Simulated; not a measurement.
# How long does CCSD(T) take for BSi2SbH6?

BSi2SbH6 (SMILES [SiH2]1[BH-]2[SiH2][SbH+]12) has 10 atoms, and is taken here as neutral and with spin multiplicity 1. A run at the CCSD(T)/def2-SVP level (106 basis functions) needed 4.5 s, on 2 threads of an Intel Xeon 6975P-C (Granite Rapids).

Neighbour distances include: Si–Sb 2.72 Å, B–Sb 2.70 Å, B–Si 1.93 Å, Sb–H 1.73 Å. Single points, run with an electronic-structure code. Settings: core potential. Each one ran with 2 threads of an Intel Xeon 6975P-C (Granite Rapids).

| Method | Basis | Energy (hartree) | Correlation energy (hartree) | Wall time | Notes |
| --- | --- | --- | --- | --- | --- |
| MP2 | def2-TZVPP (249 functions) | −846.00453 | −0.71294 | 7.2 s | 15 frozen orbitals |
| CCSD(T) | def2-SVP (106 functions) | −845.54121 | −0.48785 | 4.5 s | 15 frozen orbitals |

No cost ratio is given, since the runs differ in settings.

Another geometry was used too. Neighbour distances include: Si–Sb 2.70 Å, B–Sb 2.75 Å, B–Si 1.91 Å, Sb–H 1.73 Å. Single point, computed with an electronic-structure code. Settings: def2-SVP (106 functions); no search from other starts; core potential. r²SCAN-D4 took 1.3 s on 2 threads of an Intel Xeon 6975P-C (Granite Rapids). Result: energy −847.48578 hartree, HOMO–LUMO gap 4.38 eV.

The CCSD(T)/def2-SVP run was launched with `dft run input.yaml --threads 2 --pin off --max-ram 4350MiB --events-out events.jsonl --progress --plain --runs-dir runs`.

Each time is the wall time of a single run on a host shared with other jobs, which makes it rough. The program was a development build of December 2026, and later builds may differ in speed. Unless noted, its times include a search for a lower state from other starts. The results hold for the settings shown, and need not be converged.
